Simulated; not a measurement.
# CH4Al2O: results and run times by method

CH4Al2O (SMILES [CH2]1[O][AlH][AlH]1) has 8 atoms, and is taken here as neutral and with spin multiplicity 1. A run at the CCSD(T)/def2-TZVPP level (202 basis functions) finished in 55 s, on 2 threads of an Arm Neoverse V2. Every run below took under a minute.

Neighbour distances include: Al–Al 2.53 Å, Al–O 1.73 Å, Al–C 2.01 Å, C–O 1.44 Å. Single points, computed with an electronic-structure code. Settings: def2-TZVPP (202 functions). Each one ran with 2 threads of an Arm Neoverse V2.

| Method | Energy (hartree) | Correlation energy (hartree) | HOMO–LUMO gap (eV) | Wall time | Notes |
| --- | --- | --- | --- | --- | --- |
| PBE-D4 | −600.24045 | – | – | 2.5 s |  |
| r²SCAN-D4 | −600.52556 | – | – | 5.5 s |  |
| B3LYP-D4 | −600.70068 | – | – | 3.2 s |  |
| PBE0-D4 | −600.28743 | – | 4.07 | 3.6 s |  |
| ωB97M-V | −600.56330 | – | – | 11 s |  |
| CCSD(T) | −599.55051 | −0.61077 | – | 55 s | 12 frozen orbitals |

At the same numerical settings on the same kind of machine, r²SCAN-D4 took about 2.2 times as long as PBE-D4, ωB97M-V about 4.5 times and CCSD(T) about 22 times.

The CCSD(T) run was launched with `dft run in.yaml --threads 2 --pin off --events-out ev --progress --plain --max-ram 4352MiB`.

Each time is the wall time of a single run on a host shared with other jobs, which makes it rough. The times of the program are those of a development build of December 2026. Unless noted, its times include a search for a lower state from other starts. The results hold for the settings shown, and need not be converged.
